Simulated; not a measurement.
# The cost of calculations on C4H6O

C4H6O (SMILES OC12CC1C2) has 11 atoms, and is taken here as neutral and with spin multiplicity 1. A run at the r²SCAN-D4/def2-SVP level (100 basis functions) finished in 1.1 s, on 4 threads of an Arm Neoverse V1. Every run below took under ten seconds.

Neighbour distances: C–O 1.37 Å, C–C 1.47 to 1.50 Å, O–H 0.97 Å, C–H 1.07 to 1.09 Å. Single points, computed with an electronic-structure code. Each run used 4 threads of an Arm Neoverse V1.

| Method | Basis | Energy (hartree) | Wall time | Notes |
| --- | --- | --- | --- | --- |
| r²SCAN-D4 | def2-SVP (100 functions) | −230.86071 | 1.1 s | no search from other starts |
| HF | STO-3G (31 functions) | −226.83504 | 0.10 s |  |

No cost ratio is given, since the runs differ in settings.

The r²SCAN-D4/def2-SVP run was launched with `dft run input.yaml --threads 4 --pin off --max-ram 8700MiB --events-out events.jsonl --progress --plain --runs-dir runs`.

Times are wall-clock times, each measured once on a shared host, where other jobs can slow it. The times of the program are those of a development build of December 2026. Unless noted, its times include a search for a lower state from other starts. Results belong to these settings; their convergence is not shown here.
